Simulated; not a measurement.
# The cost of calculations on C2H5F3Ge

C2H5F3Ge (SMILES C[CH](F)[GeH]([F])[F]) has 11 atoms, and is taken here as neutral and with spin multiplicity 1. A run at the r²SCAN-D4/def2-SVP level (127 basis functions) took 7.8 s, on 2 threads of an AMD EPYC (Zen 3).

Neighbour distances include: Ge–F 1.75 Å, Ge–C 2.03 Å, C–F 1.38 Å, C–C 1.51 Å. Single points, run with an electronic-structure code. Each one ran with 2 threads of an AMD EPYC (Zen 3).
- r²SCAN-D4 (def2-SVP, 127 functions; no search from other starts): 7.8 s; energy −2455.08332 hartree
- HF (STO-3G, 48 functions): 1.4 s; energy −2423.61151 hartree

No ratio is drawn from the two times, since the runs differ in settings.

The r²SCAN-D4/def2-SVP run was launched with `dft run input.yaml --threads 2 --pin off --max-ram 4350MiB --events-out events.jsonl --progress --plain --runs-dir runs`.

Each time is the wall time of a single run on a host shared with other jobs, which makes it rough. The program was a development build of December 2026, and later builds may differ in speed. Unless noted, its times include a search for a lower state from other starts. Results belong to these settings; their convergence is not shown here.
